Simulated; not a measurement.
# The cost of calculations on GeSbH3F2

GeSbH3F2 (SMILES [F][Ge-]([F])[SbH3+]) has 7 atoms, and is taken here as neutral and with spin multiplicity 1. A run at the CCSD(T)/def2-SVP level (101 basis functions) finished in 27 s, on 1 thread of an Intel Xeon Platinum 8259CL (Cascade Lake). Every run below took under a minute.

Neighbour distances: Ge–Sb 3.13 Å, Ge–F 1.76 to 1.77 Å, Sb–H 1.70 to 1.71 Å. Single points, computed with an electronic-structure code. Settings: core potential. Each one ran with 1 thread of an Intel Xeon Platinum 8259CL (Cascade Lake).

| Method | Basis | Energy (hartree) | Correlation energy (hartree) | HOMO–LUMO gap (eV) | Dipole (D) | Wall time | Notes |
| --- | --- | --- | --- | --- | --- | --- | --- |
| PBE0 | def2-TZVPD (217 functions) | −2518.44811 | – | 5.71 | 2.88 | 16 s | also forces |
| MP2 | def2-TZVPP (202 functions) | −2516.49855 | −1.10320 | – | – | 10 s | 15 frozen orbitals |
| CCSD(T) | def2-SVP (101 functions) | −2515.61741 | −0.76008 | – | – | 27 s | 15 frozen orbitals |

No ratio to PBE0/def2-TZVPD is drawn for MP2/def2-TZVPP or CCSD(T)/def2-SVP, since the runs differ in settings.

Another geometry was used too. Neighbour distances: Ge–Sb 3.16 Å, Ge–F 1.82 Å, Sb–H 1.68 to 1.69 Å. Single point, computed with an electronic-structure code. Settings: def2-SVP (101 functions); no search from other starts; core potential. r²SCAN-D4 took 2.9 s on 1 thread of an Intel Xeon Platinum 8259CL (Cascade Lake). Result: energy −2518.36319 hartree, HOMO–LUMO gap 4.31 eV.

The CCSD(T)/def2-SVP run was launched with `dft run input.yaml --threads 1 --pin off --max-ram 2610MiB --events-out events.jsonl --progress --plain --runs-dir runs`.

Times are wall-clock times, each measured once on a host shared with other jobs, which makes it rough. The program was a development build of December 2026, and later builds may differ in speed. Unless noted, its times include a search for a lower state from other starts. Results belong to these settings; their convergence is not shown here.
